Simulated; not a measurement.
# What BLYP and CCSD(T) cost for CH4FGa

CH4FGa (SMILES F[CH2][GaH2]) has 7 atoms, and is taken here as neutral and with spin multiplicity 1. A run at the CCSD(T)/def2-QZVPP level (323 basis functions) finished in 9.6 s, on one NVIDIA H100 GPU and 2 threads of an AMD EPYC 7R13 (Zen 3). Every run below took under ten seconds.

Neighbour distances: Ga–C 2.00 Å, C–F 1.41 Å, Ga–H 1.57 Å, C–H 1.09 Å. Single points, run with an electronic-structure code.

| Method | Basis | Energy (hartree) | Correlation energy (hartree) | HOMO–LUMO gap (eV) | Dipole (D) | Wall time | Hardware | Notes |
| --- | --- | --- | --- | --- | --- | --- | --- | --- |
| BLYP-D4 | def2-TZVPP (166 functions) | −2065.27266 | – | 3.71 | – | 1.7 s | 2 threads, AMD EPYC 7R13 (Zen 3) |  |
| revPBE-D4 | def2-TZVPP (166 functions) | −2065.05125 | – | 3.85 | – | 1.6 s | 2 threads, AMD EPYC 7R13 (Zen 3) |  |
| B97M-V | def2-TZVPP (166 functions) | −2064.82225 | – | 4.21 | – | 6.5 s | 2 threads, AMD EPYC 7R13 (Zen 3) |  |
| r²SCAN-D4 | def2-TZVPP (166 functions) | −2065.14712 | – | 4.34 | 1.65 | 3.6 s | 2 threads, AMD EPYC 7R13 (Zen 3) | also forces |
| HF | 6-31G* (68 functions) | −2062.54951 | – | – | – | 0.46 s | 2 threads, AMD EPYC 7R13 (Zen 3) | density fitting |
| HSE06-D4 | def2-TZVPP (166 functions) | −2064.82050 | – | 5.19 | – | 2.8 s | 2 threads, AMD EPYC 7R13 (Zen 3) |  |
| PBE0-D4 | def2-TZVPP (166 functions) | −2064.82803 | – | 5.96 | – | 2.3 s | 2 threads, AMD EPYC 7R13 (Zen 3) |  |
| ωB97X-V | def2-TZVPP (166 functions) | −2065.00413 | – | 10.30 | – | 6.5 s | 2 threads, AMD EPYC 7R13 (Zen 3) |  |
| B2PLYP | def2-TZVPP (166 functions) | −2064.76738 | – | – | – | 4.1 s | 2 threads, AMD EPYC 7R13 (Zen 3) | 11 frozen orbitals |
| RPA@PBE | def2-TZVPP (166 functions) | −2063.89497 | −1.04742 | – | – | 3.3 s | 2 threads, AMD EPYC 7R13 (Zen 3) | 11 frozen orbitals |
| CCSD(T) | def2-TZVPP (166 functions) | −2063.59886 | −0.69738 | – | – | 3.5 s | 1 × NVIDIA H100 + 2 threads, AMD EPYC 7R13 (Zen 3) | 11 frozen orbitals |
| CCSD(T) | def2-QZVPP (323 functions) | −2063.91101 | −0.96248 | – | – | 9.6 s | 1 × NVIDIA H100 + 2 threads, AMD EPYC 7R13 (Zen 3) | 11 frozen orbitals |

With matching settings and hardware, PBE0-D4/def2-TZVPP took about 1.4 times as long as BLYP-D4/def2-TZVPP, B2PLYP/def2-TZVPP about 2.4 times and RPA@PBE/def2-TZVPP about 1.9 times. No ratio to BLYP-D4/def2-TZVPP is drawn for r²SCAN-D4/def2-TZVPP, CCSD(T)/def2-TZVPP or CCSD(T)/def2-QZVPP, since the runs differ in hardware or settings.

The CCSD(T)/def2-QZVPP run was launched with `dft run in.yaml --threads 2 --pin off --events-out ev --progress --plain --max-ram 32768MiB --backend cuda --devices 0, --max-vram 18GiB`.

Each time is the wall time of a single run on a shared host, where other jobs can slow it. Other jobs may have used the GPU too. The program was a development build of December 2026, and later builds may differ in speed. Unless noted, its times include a search for a lower state from other starts. Results belong to these settings; their convergence is not shown here.
